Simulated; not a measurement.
Timings for C7H14N2: LDA, CCSD(T) and more

C7H14N2 (SMILES CCC(C=CNC)=NC) has 23 atoms, and is taken here as neutral and with spin multiplicity 1. A run at the CCSD(T)/def2-TZVPP level (475 basis functions) took 56 s, on one NVIDIA H100 GPU and 4 threads of an AMD EPYC 7R13 (Zen 3). Every run below took under a minute.

Neighbour distances: C–N 1.28 to 1.44 Å, C–C 1.35 to 1.52 Å, N–H 1.01 Å, C–H 1.09 to 1.10 Å. Single points, run with an electronic-structure code. Each run used one NVIDIA H100 GPU and 4 threads of an AMD EPYC 7R13 (Zen 3).

Method        Basis                       Energy (hartree)  Correlation energy (hartree)  HOMO–LUMO gap (eV)  Dipole (D)  Wall time  Notes
LDA           def2-TZVPP (475 functions)  −381.31673        –                             3.33                –           4.0 s
revPBE-D4     def2-TZVPP (475 functions)  −384.73305        –                             3.42                –           2.5 s
B97M-V        def2-TZVPP (475 functions)  −384.78095        –                             3.79                –           5.0 s
r²SCAN-D4     def2-TZVPP (475 functions)  −384.56109        –                             3.71                5.13        2.8 s      also forces
CAM-B3LYP-D4  def2-TZVPP (475 functions)  −384.59321        –                             7.53                –           2.6 s
HSE06-D4      def2-TZVPP (475 functions)  −384.31422        –                             4.52                –           2.8 s
PBE0-D4       def2-TZVPP (475 functions)  −384.33773        –                             5.28                –           2.1 s
PBE-QIDH      def2-TZVPP (475 functions)  −384.26306        –                             –                   –           3.3 s      9 frozen orbitals
MP2           def2-QZVPP (933 functions)  −383.94154        −1.69746                      –                   –           10 s       9 frozen orbitals
RPA@PBE       def2-TZVPP (475 functions)  −384.74210        −2.60865                      –                   –           7.0 s      9 frozen orbitals
CCSD(T)       def2-TZVPP (475 functions)  −383.96278        −1.73636                      –                   –           56 s       9 frozen orbitals

No ratio to LDA/def2-TZVPP is drawn for the higher levels, because of different settings or a GPU on a shared host.

The CCSD(T)/def2-TZVPP run was launched with:
    dft run in.yaml --threads 4 --pin off --events-out ev --progress --plain --max-ram 46080MiB --backend cuda --devices 0, --max-vram 37GiB

Times are wall-clock times, each measured once on a host shared with other jobs, which makes it rough. Other jobs may have used the GPU too. The program was a development build of December 2026, and later builds may differ in speed. Unless noted, its times include a search for a lower state from other starts. Results belong to these settings; their convergence is not shown here.
